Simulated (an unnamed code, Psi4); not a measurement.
# How long does CCSD(T) take for SeF6?

SeF6 (SMILES F[Se](F)(F)(F)(F)F) has 7 atoms, and is taken here as neutral and with spin multiplicity 3, which need not be its ground state. A run at the CCSD(T)/def2-SVP level (116 basis functions) needed 12 min in the unnamed code, on 1 thread of an Intel Xeon 6975P-C (Granite Rapids).

Neighbour distances: Se–F 1.69 Å. Single points, run with the unnamed code. Settings: def2-SVP (116 functions); unrestricted. Each run used 1 thread of an Intel Xeon 6975P-C (Granite Rapids).

| Method | Energy (hartree) | Correlation energy (hartree) | Wall time | Notes |
| --- | --- | --- | --- | --- |
| BLYP | −2999.51649 | – | 71 s |  |
| PBE | −2998.62497 | – | 36 s |  |
| r²SCAN | −2999.26726 | – | 2.4 min |  |
| HF | −2995.23364 | – | 41 s |  |
| B3LYP | −2999.50956 | – | 62 s |  |
| BHLYP | −2999.18643 | – | 1.8 min |  |
| ωB97M-V | −2999.18190 | – | 6.1 min |  |
| B2PLYP | −2998.61241 | – | 1.8 min | 15 frozen orbitals |
| MP2 | −2996.57955 | −1.34591 | 82 s | 15 frozen orbitals |
| RPA@PBE | −2997.16449 | −2.10973 | 95 s | 15 frozen orbitals |
| CCSD(T) | −2996.62762 | −1.39398 | 12 min | 15 frozen orbitals |

No ratio to PBE is drawn for the higher levels, because of different settings or searches for a lower state. MP2 gives 97 % of the correlation energy of CCSD(T).

The geometry is the same as above. Single points, run with Psi4 1.11. Settings: def2-SVP (116 functions); unrestricted.

| Method | Energy (hartree) | Correlation energy (hartree) | Notes |
| --- | --- | --- | --- |
| PBE | −2998.62498 | – | also forces |
| r²SCAN | −2999.26696 | – |  |
| HF | −2995.15475 | – | also forces |
| ωB97M-V | −2999.18129 | – |  |
| B2PLYP | −2998.63490 | – | 15 frozen orbitals; density fitting for correlation |
| MP2 | −2996.62354 | −1.46879 | 15 frozen orbitals |
| MP3 | −2996.57175 | −1.41700 | 15 frozen orbitals |

No ratio to PBE is drawn for the higher levels, since the runs differ in hardware or settings.

The CCSD(T) run was launched with `dft run molecule.yaml --threads 1 --pin off --max-ram 3480MiB --events-out events.jsonl --progress --plain --runs-dir runs`.

Times are wall-clock times, each measured once on a shared host, where other jobs can slow it. The unnamed code was a development build of December 2026, and later builds may differ in speed. Unless noted, its times include a search for a lower state from other starts. The results hold for the settings shown, and need not be converged.
